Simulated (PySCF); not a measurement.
How long does PBE0 take for C7H11Cl?

C7H11Cl (SMILES C=C1CCCC(Cl)C1) has 19 atoms, and is taken here as neutral and with spin multiplicity 1. A TDDFT calculation at the PBE0/def2-SVPD level (255 basis functions) took 53 s in PySCF, on 1 thread of an Arm Neoverse V1. Every run below took under a minute.

Neighbour distances: C–Cl 1.80 Å, C–C 1.32 to 1.53 Å, C–H 1.08 to 1.09 Å. TDDFT calculations with polarisability, computed with PySCF 2.14.0 (with in-house routines). Settings: def2-SVPD (255 functions); density fitting. Each one ran with 1 thread of an Arm Neoverse V1.

Method    Lowest singlet excitation (eV)  HOMO–LUMO gap (eV)  Wall time  Notes
PBE0      6.62                            7.30                53 s       6 singlets and 2 triplets
mPW1PW91  6.63                            7.31                43 s       3 singlets

No ratio is drawn from the two times, since the runs differ in settings.

Times are wall-clock times, each measured once on a host shared with other jobs, which makes it rough. The results hold for the settings shown, and need not be converged.
